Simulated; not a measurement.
# The cost of calculations on SiHOBrF2

SiHOBrF2 (SMILES F.O=[Si](F)Br) has 6 atoms, and is taken here as neutral and with spin multiplicity 1. A run at the r²SCAN-D4/def2-SVP level (97 basis functions) took 4.8 s, on 1 thread of an Intel Xeon at 2.5 GHz (Skylake/Cascade Lake). Every run below took under ten seconds.

Neighbour distances: Si–Br 2.15 Å, Si–F 1.58 Å, Si–O 1.50 Å, F–H 0.95 Å. No bond of normal length joins SiOBrF and HF, which come within 1.64 Å. Single points, computed with an electronic-structure code. Each one ran with 1 thread of an Intel Xeon at 2.5 GHz (Skylake/Cascade Lake).

| Method | Basis | Energy (hartree) | Wall time | Notes |
| --- | --- | --- | --- | --- |
| r²SCAN-D4 | def2-SVP (97 functions) | −3138.48847 | 4.8 s | no search from other starts |
| HF | STO-3G (43 functions) | −3100.72426 | 0.83 s |  |

No cost ratio is given, since the runs differ in settings.

The r²SCAN-D4/def2-SVP run was launched with `dft run input.yaml --threads 1 --pin off --max-ram 2610MiB --events-out events.jsonl --progress --plain --runs-dir runs`.

Times are wall-clock times, each measured once on a host shared with other jobs, which makes it rough. The times of the program are those of a development build of December 2026. Unless noted, its times include a search for a lower state from other starts. The results hold for the settings shown, and need not be converged.
